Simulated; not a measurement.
# What BLYP and PBE0 cost for C3H7BGe

C3H7BGe has 12 atoms, and is taken here with a charge of +1 and with spin multiplicity 2. A run at the PBE0/def2-SVPD level (174 basis functions) took 49 s, on 2 threads of an Intel Xeon Platinum 8488C (Sapphire Rapids).

Neighbour distances include: Ge–C 1.95 Å, B–Ge 2.07 Å, C–C 1.35 to 1.52 Å, B–C 1.57 Å. Single point, computed with an electronic-structure code. Settings: def2-SVPD (174 functions); unrestricted. PBE0 took 49 s on 2 threads of an Intel Xeon Platinum 8488C (Sapphire Rapids). Result: energy −2219.18720 hartree.

Another geometry was used too. Neighbour distances include: Ge–C 1.95 Å, B–Ge 2.01 Å, C–C 1.33 to 1.51 Å, B–C 1.57 Å. Single point, run with an electronic-structure code. Settings: def2-QZVPP (527 functions); unrestricted. BLYP took 50 s on 4 threads of an Arm Neoverse V1. Result: energy −2220.07733 hartree.

The PBE0/def2-SVPD run was launched with `dft run input.yaml --threads 2 --pin off --max-ram 4350MiB --events-out events.jsonl --progress --plain --runs-dir runs`.

Times are wall-clock times, each measured once on a shared host, where other jobs can slow it. The program was a development build of December 2026, and later builds may differ in speed. Unless noted, its times include a search for a lower state from other starts. Results belong to these settings; their convergence is not shown here.
